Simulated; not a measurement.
The cost of calculations on C4H8Si

C4H8Si has 13 atoms, and is taken here as neutral and with spin multiplicity 3, which need not be its ground state. A run at the B97/6-31++G** level (142 basis functions) finished in 13 s, on 4 threads of an Arm Neoverse V1. Every run below took under a minute.

Neighbour distances: Si–C 1.89 to 2.30 Å, C–C 1.33 to 1.52 Å, Si–H 1.49 Å, C–H 1.08 to 1.10 Å. Single point with forces, run with an electronic-structure code. Settings: def2-TZVPD (263 functions); unrestricted; density fitting. BLYP-D3(BJ)-ATM took 17 s on 4 threads of an Arm Neoverse V1. Result: energy −446.53143 hartree, dipole 0.09 D.

Another geometry was used too. Neighbour distances: Si–C 1.74 to 2.12 Å, C–C 1.22 to 1.39 Å, Si–H 1.37 Å, C–H 1.00 to 1.01 Å. The geometry need not be a minimum. Single point with forces, run with an electronic-structure code. Settings: 6-31++G** (142 functions); unrestricted. B97 took 13 s on 4 threads of an Arm Neoverse V1. Result: energy −446.28864 hartree, dipole 0.35 D.

The B97/6-31++G** run was launched with:
    dft run in.yaml --threads 4 --pin off --events-out ev --progress --plain --max-ram 10444MiB

Each time is the wall time of a single run on a shared host, where other jobs can slow it. The times of the program are those of a development build of December 2026. Unless noted, its times include a search for a lower state from other starts. Results belong to these settings; their convergence is not shown here.
